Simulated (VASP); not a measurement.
# BaMnGe at 4 levels of theory: results, times and hardware

The system is a crystal of composition BaMnGe. A run at the HSE06 level (6 atoms, 2×2×1 k mesh) needed 46 min in VASP, with 1 MPI rank on an AMD EPYC (Zen 4).

Cell: 6 atoms, space group P4/nmm, edges of 4.500, 4.500 and 7.920 Å, angles of 90°, 26.73 Å³ per atom. Single points with forces, stress and populations, computed with VASP 6.6.1. Settings: a 7×7×4 k mesh; spin-polarised. Each run used 1 MPI rank on an Intel Xeon.
- PBE (plane waves to 520 eV with PAW (Ba_sv, Ge_d, Mn_pv)): 7.0 min; no gap, pressure 0.3 GPa, largest force 0.064 eV/Å, net moment 7.28 μB
- r²SCAN (plane waves to 450 eV with PAW (Ba_sv, Ge_d, Mn_pv); also field gradients): 20 min; no gap, pressure 2.1 GPa, largest force 0.537 eV/Å, net moment 8.75 μB

No cost ratio is given, since the runs differ in settings. The time of r²SCAN includes a first step with PBE, which took 4.8 min.

Starting cell: 6 atoms, space group P4/nmm, edges of 4.541, 4.541 and 7.993 Å, angles of 90°, 27.48 Å³ per atom. Relaxation of cell and atoms, run with VASP 6.6.1. Further output: populations. Settings: plane waves to 550 eV with PAW (Ba_sv, Ge_d, Mn_pv); a 4×4×3 k mesh; spin-polarised. r²SCAN+U (U = 3 eV on Mn) took 16 min with 4 MPI ranks on an Intel Xeon Platinum 8488C (Sapphire Rapids). Result: relaxed volume 28.00 Å³/atom, no gap.

The time of r²SCAN+U includes a first relaxation with PBE, which took 3.6 min.

Another cell: 6 atoms, space group P4/nmm, edges of 4.574, 4.574 and 7.999 Å, angles of 90°, 27.90 Å³ per atom. Single point with forces, stress and populations, run with VASP 6.6.1. Settings: plane waves to 410 eV with PAW (Ba_sv, Ge_d, Mn_pv); a 2×2×1 k mesh; spin-polarised. HSE06 took 46 min with 1 MPI rank on an AMD EPYC (Zen 4). Result: no gap, pressure 12.4 GPa, largest force 5.961 eV/Å, net moment 9.53 μB.

The forces show that the atoms are well away from equilibrium. The time of HSE06 includes a first step with PBE, which took 54 s.

Each step of the HSE06 run was launched with `mpirun -np 1 vasp_std > vasp.out`.

Times are wall-clock times, each measured once on a host shared with other jobs, which makes it rough. The 2×2×1 mesh is coarse, and a denser one would cost more. The results hold for the settings shown, and need not be converged.
